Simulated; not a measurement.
Timings for GePNH5: HF and r²SCAN

GePNH5 (SMILES [NH-][PH2+][GeH2]) has 8 atoms, and is taken here as neutral and with spin multiplicity 2. A run at the r²SCAN-D4/def2-SVP level (89 basis functions) needed 1.4 s, on 2 threads of an Intel Xeon 6975P-C (Granite Rapids). Every run below took under ten seconds.

Neighbour distances include: Ge–P 2.37 Å, P–N 1.57 Å, Ge–H 1.57 to 1.58 Å, P–H 1.38 to 1.40 Å. Single points, computed with an electronic-structure code. Settings: unrestricted. Hardware for each run: 2 threads of an Intel Xeon 6975P-C (Granite Rapids).

Method     Basis                    Energy (hartree)  Wall time  Notes
r²SCAN-D4  def2-SVP (89 functions)  −2475.54230       1.4 s      no search from other starts
HF         STO-3G (37 functions)    −2445.15592       0.28 s

No cost ratio is given, since the runs differ in settings.

The r²SCAN-D4/def2-SVP run was launched with:
    dft run input.yaml --threads 2 --pin off --max-ram 4350MiB --events-out events.jsonl --progress --plain --runs-dir runs

Times are wall-clock times, each measured once on a host shared with other jobs, which makes it rough. The times of the program are those of a development build of December 2026. Unless noted, its times include a search for a lower state from other starts. Results belong to these settings; their convergence is not shown here.
